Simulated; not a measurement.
AlNH3O at 4 levels of theory: results, times and hardware

AlNH3O (SMILES [NH-][AlH][OH]) has 6 atoms, and is taken here with a charge of −1 and with spin multiplicity 1. A run at the CCSD(T)/def2-SVPD level (91 basis functions) needed 3.9 s, on 1 thread of an Intel Xeon 6975P-C (Granite Rapids). Every run below took under ten seconds.

Neighbour distances include: Al–O 1.78 Å, Al–N 1.72 Å, Al–H 1.63 Å, O–H 0.96 Å. Single points, run with an electronic-structure code. Hardware for each run: 1 thread of an Intel Xeon 6975P-C (Granite Rapids).

Method   Basis                        Energy (hartree)  Correlation energy (hartree)  HOMO–LUMO gap (eV)  Wall time  Notes
PBE0     def2-TZVPD (147 functions)   −374.08731        –                             4.11                2.2 s      also forces
MP2      def2-TZVPPD (176 functions)  −373.65748        −0.57050                      –                   2.2 s      7 frozen orbitals
CCSD(T)  def2-SVPD (91 functions)     −373.35955        −0.51062                      –                   3.9 s      7 frozen orbitals

No ratio to PBE0/def2-TZVPD is drawn for MP2/def2-TZVPPD or CCSD(T)/def2-SVPD, since the runs differ in settings.

Another geometry was used too. Neighbour distances include: Al–O 1.72 Å, Al–N 1.73 Å, Al–H 1.63 Å, O–H 0.95 Å. Single point, computed with an electronic-structure code. Settings: def2-SVPD (91 functions); no search from other starts. r²SCAN-D4 took 1.0 s on 1 thread of an Intel Xeon 6975P-C (Granite Rapids). Result: energy −374.00741 hartree, HOMO–LUMO gap 3.10 eV.

The highest filled level lies above zero in at least one run, where the extra charge is then held only by the finite basis.

The CCSD(T)/def2-SVPD run was launched with:
    dft run input.yaml --threads 1 --pin off --max-ram 2610MiB --events-out events.jsonl --progress --plain --runs-dir runs

Times are wall-clock times, each measured once on a shared host, where other jobs can slow it. The program was a development build of December 2026, and later builds may differ in speed. Unless noted, its times include a search for a lower state from other starts. Results belong to these settings; their convergence is not shown here.
